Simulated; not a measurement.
# Cd4O4: results and run times by method

Cd4O4 has 8 atoms, and is taken here as neutral and with spin multiplicity 1. A run at the RPA@PBE/def2-TZVP level (284 basis functions) took 25 s, on 4 threads of an Arm Neoverse V1, building on an earlier run. Every run below took under a minute.

Neighbour distances: Cd–Cd 3.02 Å, Cd–O 2.21 Å. Single points, computed with an electronic-structure code. Settings: no search from other starts. Each one ran with 4 threads of an Arm Neoverse V1.

| Method | Basis | Energy (hartree) | Correlation energy (hartree) | HOMO–LUMO gap (eV) | Wall time | Notes |
| --- | --- | --- | --- | --- | --- | --- |
| PBE-D4 | def2-TZVP (284 functions) | −971.76905 | – | 0.93 | 7.0 s | core potential; started from an earlier run; also forces |
| r²SCAN-D4 | def2-TZVP (284 functions) | −972.13410 | – | 1.25 | 13 s | core potential; started from an earlier run |
| HF | STO-3G (128 functions) | −21941.83126 | – | 8.84 | 5.5 s |  |
| PBE0-D4 | def2-TZVP (284 functions) | −971.67626 | – | 2.88 | 15 s | core potential; started from an earlier run |
| r²SCAN0-D4 | def2-TZVP (284 functions) | −971.90060 | – | 3.13 | 19 s | core potential; started from an earlier run |
| r²SCANh-D4 | def2-TZVP (284 functions) | −972.03823 | – | 1.99 | 18 s | core potential; started from an earlier run |
| MP2 | def2-TZVP (284 functions) | −969.94059 | −3.04425 | – | 15 s | 4 frozen orbitals; core potential; started from an earlier run |
| RPA@PBE | def2-TZVP (284 functions) | −970.82685 | −4.15368 | – | 25 s | 4 frozen orbitals; core potential; started from an earlier run |

No ratio to PBE-D4/def2-TZVP is drawn for the higher levels, since the runs differ in settings.

The RPA@PBE/def2-TZVP run was launched with `dft run in.yaml --threads 4 --pin off --events-out ev --progress --plain --max-ram 4787MiB`.

Times are wall-clock times, each measured once on a shared host, where other jobs can slow it. The program was a development build of December 2026, and later builds may differ in speed. The results hold for the settings shown, and need not be converged.
